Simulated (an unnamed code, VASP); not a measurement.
# Timings for Si64N: PBE, HSE06 and more

The system is a supercell of composition Si64N with a charge of +1 per cell. A run at the HSE06 level (65 atoms, 1×1×1 shifted k mesh) took 21 s in the unnamed code, on one NVIDIA GB300 GPU and 8 threads of an Arm Neoverse V2.

Cell: 65 atoms, edges of 10.866 Å, angles of 90°, 19.74 Å³ per atom. Single points with forces, populations and analysis of states, run with the unnamed code. Settings: a 1×1×1 shifted k mesh; no spin polarisation; symmetry off.

| Method | Basis | Gap (eV) | Largest force (eV/Å) | Wall time | Hardware |
| --- | --- | --- | --- | --- | --- |
| LDA | PAW, 420 eV | 0.56 | 0.173 | 4.9 s | 1 × NVIDIA H100 + 2 threads, AMD EPYC 7R13 (Zen 3) |
| PBE | PAW, 420 eV | 0.61 | 0.121 | 6.0 s | 1 × NVIDIA H100 + 2 threads, AMD EPYC 7R13 (Zen 3) |
| r²SCAN | PAW, 500 eV | 0.72 | 0.321 | 4.8 s | 1 × NVIDIA GB300 + 8 threads, Arm Neoverse V2 |
| HSE06 | PAW, 420 eV | 1.08 | 0.410 | 21 s | 1 × NVIDIA GB300 + 8 threads, Arm Neoverse V2 |
| PBE0 | PAW, 420 eV | 1.74 | 0.429 | 34 s | 1 × NVIDIA H100 + 2 threads, AMD EPYC 7R13 (Zen 3) |

No ratio to PBE is drawn for r²SCAN, HSE06 or PBE0, because of different hardware or settings or a GPU on a shared host. From PBE to HSE06 the gap goes from 0.61 to 1.08 eV.

Cell: 65 atoms, edges of 10.866 Å, angles of 90°, 19.74 Å³ per atom. Its atoms' positions may differ from those above. Single points with forces, stress and populations, computed with VASP 6.6.1. Settings: a 1×1×1 shifted k mesh; spin-polarised; symmetry off.

| Method | Basis | Largest force (eV/Å) | Net moment (μB) | Notes |
| --- | --- | --- | --- | --- |
| PBEsol | PAW (N, Si), 520 eV | 0.020 | 1.82 |  |
| r²SCAN | PAW (N, Si), 580 eV | 0.115 | 1.98 |  |
| HSE06 | PAW (N, Si), 520 eV | 0.053 | 2.00 | PRECFOCK = Fast |

The HSE06 (unnamed code) run was launched with `dft run in.yaml --threads 8 --pin off --max-ram 118750MiB --runs-dir r --events-out ev --progress --plain --backend cuda --devices 0,`.

Times are wall-clock times, each measured once on a shared host, where other jobs can slow it. Other jobs may have used the GPU too. The unnamed code was a development build of December 2026, and later builds may differ in speed. Gaps lie between the cell's highest filled and lowest empty level on the k mesh. The results hold for the settings shown, and need not be converged.
